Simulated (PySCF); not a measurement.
# How long does PBE0 take for C4H17N3Si3?

C4H17N3Si3 (SMILES N[SiH2]N([SiH3])[SiH2]N1CCCC1) has 27 atoms, and is taken here as neutral and with spin multiplicity 1. An NMR calculation at the PBE0/pcSseg-1 level (276 basis functions) needed 4.2 min in PySCF, on 1 thread of an Intel Xeon at 2.5 GHz. Every run below took under ten minutes.

Neighbour distances include: Si–N 1.73 to 1.75 Å, C–N 1.45 Å, C–C 1.54 Å, Si–H 1.49 to 1.50 Å. NMR calculations, run with PySCF 2.14.0 (with in-house routines). Settings: pcSseg-1 (276 functions); density fitting. Hardware for each run: 1 thread of an Intel Xeon at 2.5 GHz.
- CAM-B3LYP: 5.9 min; mean C shielding 144.3 ppm, mean H shielding 28.22 ppm, HOMO–LUMO gap 9.23 eV
- PBE0 (also field gradients): 4.2 min; mean C shielding 146.1 ppm, mean H shielding 28.08 ppm, HOMO–LUMO gap 6.85 eV

No ratio is drawn from the two times, since the runs differ in settings.

Each time is the wall time of a single run on a host shared with other jobs, which makes it rough. The results hold for the settings shown, and need not be converged.
